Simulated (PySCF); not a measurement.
# TmH2O: results and run times by method

TmH2O has 4 atoms, and is taken here with a charge of +2 and with spin multiplicity 1. A run at the CAM-B3LYP level (55 basis functions) needed 1.4 s in PySCF, on 2 threads of an Arm Neoverse V2, building on an earlier run. Every run below took under ten seconds.

Neighbour distances: Tm–O 2.35 Å, O–H 0.98 Å. Single points with forces, run with PySCF 2.14.0. Settings: Tm lcecp-0-SVP with ECP59, O def2-SVP, H def2-SVP (55 functions); density fitting; 13 f electrons in the core, outside the multiplicity; started from an earlier run. Hardware for each run: 2 threads of an Arm Neoverse V2.

| Method | Energy (hartree) | HOMO–LUMO gap (eV) | Wall time |
| --- | --- | --- | --- |
| r²SCAN | −108.23474 | 7.19 | 1.6 s |
| CAM-B3LYP | −108.19586 | 10.40 | 1.4 s |

No ratio is drawn from the two times, because of a start from an earlier run.

The CAM-B3LYP run was launched with `OMP_NUM_THREADS=2 python run.py`.

Times are wall-clock times, each measured once on a host shared with other jobs, which makes it rough. Results belong to these settings; their convergence is not shown here.
